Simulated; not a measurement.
# Timings for MnSO4: PBE and r²SCAN

The system is a crystal of composition MnSO4. A run at the r²SCAN level (12 atoms, 5×5×3 k mesh) took 8.4 s, on 4 threads of an Intel Xeon Platinum 8375C (Ice Lake). Every run below took under ten seconds.

Cell: 12 atoms, space group Cmcm, edges of 4.808, 4.808 and 6.848 Å, angles of 90°, 90° and 113.6°, 12.09 Å³ per atom. Single points with forces and stress, run with an electronic-structure code. Settings: a 5×5×3 k mesh; no spin polarisation. Each run used 4 threads of an Intel Xeon Platinum 8375C (Ice Lake).

| Method | Basis | Gap (eV) | Pressure (GPa) | Largest force (eV/Å) | Wall time | Notes |
| --- | --- | --- | --- | --- | --- | --- |
| PBE | PAW (an earlier set), 420 eV | none | −17.7 | 2.301 | 3.4 s |  |
| r²SCAN | PAW (an earlier set), 500 eV | none | −23.6 | 2.996 | 8.4 s | also fields on a grid |

No cost ratio is given, since the runs differ in settings. The forces show that the atoms are well away from equilibrium.

The r²SCAN run was launched with `dft run input.yaml --threads 4 --pin off --max-ram 10240MiB --backend cpu --events-out ev --progress --plain --runs-dir out`.

Each time is the wall time of a single run on a host shared with other jobs, which makes it rough. The times of the program are those of a development build of December 2026. Results belong to these settings; their convergence is not shown here.
